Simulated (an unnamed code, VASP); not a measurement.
# What r²SCAN cost for KZnCl3

The system is a periodic cell of composition KZnCl3. A relaxation of cell and atoms at the r²SCAN+rVV10 level (10 atoms, 4×4×4 k mesh) took 3.0 h in VASP, with 1 MPI rank on an Intel Xeon Platinum 8481C (Sapphire Rapids).

Starting cell: 10 atoms, edges of 6.819 Å, angles of 60.7°, 22.79 Å³ per atom. Relaxation of cell and atoms, run with VASP 6.6.1. Settings: plane waves to 550 eV with PAW (Cl, K_sv, Zn); a 4×4×4 k mesh; no spin polarisation. r²SCAN+rVV10 took 3.0 h with 1 MPI rank on an Intel Xeon Platinum 8481C (Sapphire Rapids). Result: relaxed volume 22.90 Å³/atom, gap 2.71 eV.

The time of r²SCAN+rVV10 includes a first relaxation with PBE, which took 21 min.

Starting cell: 10 atoms, space group R3c, edges of 7.376 Å, angles of 58.7°, 27.55 Å³ per atom. Relaxation of cell and atoms, computed with the unnamed code. Settings: plane waves to 420 eV with PAW; a 4×4×4 k mesh; no spin polarisation. PBEsol result: relaxed volume 22.79 Å³/atom, gap 2.01 eV.

Each step of the r²SCAN+rVV10 run was launched with `mpirun -np 1 vasp_std > vasp.out`.

Each time is the wall time of a single run on a host shared with other jobs, which makes it rough. Gaps are read on the k mesh, which can miss the band edges. The results hold for the settings shown, and need not be converged.
